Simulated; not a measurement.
# How long does r²SCAN take for CH6FSi2?

CH6FSi2 (SMILES [CH2][SiH2][SiH2]F) has 10 atoms, and is taken here as neutral and with spin multiplicity 2. A run at the r²SCAN-D4/def2-SVP level (94 basis functions) finished in 2.9 s, on 2 threads of an Arm Neoverse V1. Every run below took under ten seconds.

Neighbour distances include: Si–Si 2.33 Å, Si–F 1.62 Å, Si–C 1.82 Å, Si–H 1.46 to 1.47 Å. Single points, run with an electronic-structure code. Settings: unrestricted. Each one ran with 2 threads of an Arm Neoverse V1.
- r²SCAN-D4 (def2-SVP, 94 functions; no search from other starts): 2.9 s; energy −720.11441 hartree
- HF (STO-3G, 34 functions): 0.16 s; energy −710.12227 hartree

No ratio is drawn from the two times, since the runs differ in settings.

The r²SCAN-D4/def2-SVP run was launched with `dft run input.yaml --threads 2 --pin off --max-ram 4350MiB --events-out events.jsonl --progress --plain --runs-dir runs`.

Times are wall-clock times, each measured once on a host shared with other jobs, which makes it rough. The program was a development build of December 2026, and later builds may differ in speed. Unless noted, its times include a search for a lower state from other starts. The results hold for the settings shown, and need not be converged.
